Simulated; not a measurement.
# Ga32As32O: results and run times by method

The system is a supercell of composition Ga32As32O with a charge of −1 per cell. A run at the HSE06 level (65 atoms, 1×1×1 shifted k mesh) needed 97 s, on one NVIDIA GB200 GPU and 8 threads of an Arm Neoverse V2. Every run below took under five minutes.

Cell: 65 atoms, edges of 11.320 Å, angles of 90°, 22.32 Å³ per atom. Single point with forces, populations and analysis of states, computed with an electronic-structure code. Settings: plane waves to 420 eV with PAW; a 1×1×1 shifted k mesh; spin-polarised; symmetry off. HSE06 took 97 s on one NVIDIA GB200 GPU and 8 threads of an Arm Neoverse V2. Result: gap 0.24 eV, largest force 0.463 eV/Å, net moment 1.00 μB.

At one k point in this cell, the results of HSE06 may be off.

Starting cell: 65 atoms, edges of 11.320 Å, angles of 90°, 22.32 Å³ per atom. Its atoms' positions may differ from those above. Relaxation of the atoms, run with an electronic-structure code. Further output: populations. Settings: plane waves to 420 eV with PAW; a 1×1×1 shifted k mesh; spin-polarised; symmetry off. PBEsol took 20 s on one NVIDIA GB200 GPU and 8 threads of an Arm Neoverse V2. Result: gap 0.04 eV, net moment 0.77 μB.

The HSE06 run was launched with `dft run in.yaml --threads 8 --pin off --max-ram 118750MiB --runs-dir r --events-out ev --progress --plain --backend cuda --devices 0, --max-vram 170GiB`.

Each time is the wall time of a single run on a host shared with other jobs, which makes it rough. Other jobs may have used the GPU too. The program was a development build of December 2026, and later builds may differ in speed. With spin, its times can include a search for a lower state. Gaps lie between the cell's highest filled and lowest empty level on the k mesh. Results belong to these settings; their convergence is not shown here.
